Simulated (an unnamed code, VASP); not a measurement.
# LaCo2 at 3 levels of theory: results, times and hardware

The system is a crystal of composition LaCo2.

Starting cell: 6 atoms, space group Fd-3m, edges of 5.285 Å, angles of 60°, 17.39 Å³ per atom. Relaxations of cell and atoms, run with the unnamed code. Further output: populations. Settings: plane waves to 420 eV with PAW; spin-polarised.
- PBE (8×8×8 mesh): 36 s on 8 threads of an Arm Neoverse N1; relaxed volume 16.28 Å³/atom, no gap, net moment 2.51 μB
- PBEsol (6×6×6 mesh): 28 s on 8 threads of an AMD EPYC 7R43 (Zen 3); relaxed volume 15.17 Å³/atom, no gap, net moment 0.78 μB

No cost ratio is given, since the runs differ in hardware and settings.

Another cell: 6 atoms, space group Fd-3m, edges of 5.082 Å, angles of 60°, 15.47 Å³ per atom. Single point, run with VASP 6.6.1. Settings: plane waves to 660 eV with PAW (Co, La); an 8×8×8 k mesh; no spin polarisation; r²SCAN with 1 MPI rank on an AMD EPYC (Zen 5). Result: no gap, pressure 0.5 GPa.

r²SCAN includes a first step with PBE.

Each step of the r²SCAN run was launched with `mpirun -np 1 vasp_std > vasp.out`.

Each time is the wall time of a single run on a host shared with other jobs, which makes it rough. The times of the unnamed code are those of a development build of December 2026. With spin, its times can include a search for a lower state. Some runs may not have reached the lowest state. Results belong to these settings; their convergence is not shown here.
